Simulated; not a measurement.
# The cost of calculations on C2H2OS

C2H2OS (SMILES O=C=CS) has 6 atoms, and is taken here as neutral and with spin multiplicity 3, which need not be its ground state. A run at the ωB97M-V/cc-pVTZ level (152 basis functions) finished in 36 s, on 2 threads of an Arm Neoverse V2. Every run below took under a minute.

Neighbour distances include: C–S 1.75 Å, C–O 1.15 Å, C–C 1.31 Å, S–H 1.35 Å. Single points with forces, run with an electronic-structure code. Settings: unrestricted. Each one ran with 2 threads of an Arm Neoverse V2.

| Method | Basis | Energy (hartree) | Dipole (D) | Wall time |
| --- | --- | --- | --- | --- |
| BHLYP | aug-pcseg-2 (234 functions) | −550.65693 | 2.30 | 37 s |
| ωB97M-V | cc-pVTZ (152 functions) | −550.66109 | 2.14 | 36 s |

No ratio is drawn from the two times, since the runs differ in settings.

The ωB97M-V/cc-pVTZ run was launched with `dft run in.yaml --threads 2 --pin off --events-out ev --progress --plain --max-ram 4352MiB`.

Each time is the wall time of a single run on a shared host, where other jobs can slow it. The times of the program are those of a development build of December 2026. Unless noted, its times include a search for a lower state from other starts. Results belong to these settings; their convergence is not shown here.
